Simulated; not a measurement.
# How long does r²SCAN take for Si4H6O?

Si4H6O (SMILES [SiH]#[Si][SiH2]O[SiH3]) has 11 atoms, and is taken here as neutral and with spin multiplicity 1. A run at the r²SCAN-D4/def2-SVP level (116 basis functions) needed 1.3 s, on 2 threads of an Intel Xeon 6975P-C (Granite Rapids). Every run below took under ten seconds.

Neighbour distances: Si–Si 2.26 to 2.28 Å, Si–O 1.60 to 1.66 Å, Si–H 1.46 to 1.51 Å. Single points, computed with an electronic-structure code. Each run used 2 threads of an Intel Xeon 6975P-C (Granite Rapids).
- r²SCAN-D4 (def2-SVP, 116 functions; no search from other starts): 1.3 s; energy −1236.17666 hartree, HOMO–LUMO gap 1.57 eV
- HF (STO-3G, 47 functions): 0.16 s; energy −1219.63156 hartree

No ratio is drawn from the two times, since the runs differ in settings.

The r²SCAN-D4/def2-SVP run was launched with `dft run input.yaml --threads 2 --pin off --max-ram 4350MiB --events-out events.jsonl --progress --plain --runs-dir runs`.

Times are wall-clock times, each measured once on a shared host, where other jobs can slow it. The program was a development build of December 2026, and later builds may differ in speed. Unless noted, its times include a search for a lower state from other starts. The results hold for the settings shown, and need not be converged.
